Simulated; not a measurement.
# The cost of calculations on GaPO4

The system is a crystal of composition GaPO4. A run at the HSE06 level (18 atoms, 6×6×2 k mesh) took 3.6 min, on one NVIDIA H100 GPU and 2 threads of an AMD EPYC 7R13 (Zen 3).

Cell: 18 atoms, space group P3_121, edges of 4.904, 4.904 and 11.082 Å, angles of 90°, 90° and 120°, 12.82 Å³ per atom. Single points with forces, stress and bands on a path, computed with an electronic-structure code. Settings: a 6×6×2 k mesh; no spin polarisation. Each one ran with one NVIDIA H100 GPU and 2 threads of an AMD EPYC 7R13 (Zen 3).
- PBE (plane waves to 420 eV with PAW): 28 s; gap 4.76 eV, pressure 6.2 GPa, largest force 0.436 eV/Å
- r²SCAN (plane waves to 500 eV with PAW): 19 s; gap 5.41 eV, pressure 0.0 GPa, largest force 0.003 eV/Å
- HSE06 (plane waves to 420 eV with PAW): 3.6 min; gap 6.68 eV, pressure 0.2 GPa, largest force 0.229 eV/Å
- PBE0 (plane waves to 420 eV with PAW; also fields on a grid): 3.7 min; gap 7.44 eV, pressure 0.1 GPa, largest force 0.229 eV/Å

No ratio to PBE is drawn for r²SCAN, HSE06 or PBE0, since the runs differ in settings. The gap is 1.92 eV wider with HSE06 than with PBE.

Starting cell: 18 atoms, space group P3_121, edges of 4.899, 4.899 and 11.034 Å, angles of 90°, 90° and 120°, 12.74 Å³ per atom. Relaxations of cell and atoms, run with an electronic-structure code. Settings: no spin polarisation.
- LDA (plane waves to 600 eV with PAW; 4×4×2 mesh; also fields on a grid): 28 s on 8 threads of an Arm Neoverse V2; relaxed volume 12.27 Å³/atom, gap 4.75 eV
- r²SCAN (plane waves to 500 eV with PAW (an earlier set); 6×6×2 mesh): 34 s on 6 threads of an Intel Xeon 6975P-C (Granite Rapids); relaxed volume 12.83 Å³/atom, gap 5.42 eV

No ratio is drawn from the two times, since the runs differ in hardware and settings.

The r²SCAN (relaxation) run was launched with `dft run input.yaml --threads 6 --pin off --max-ram 14336MiB --backend cpu --events-out ev --progress --plain --runs-dir out`.

Each time is the wall time of a single run on a host shared with other jobs, which makes it rough. Other jobs may have used the GPU too. The program was a development build of December 2026, and later builds may differ in speed. Gaps are read on the k mesh, which can miss the band edges. Results belong to these settings; their convergence is not shown here.
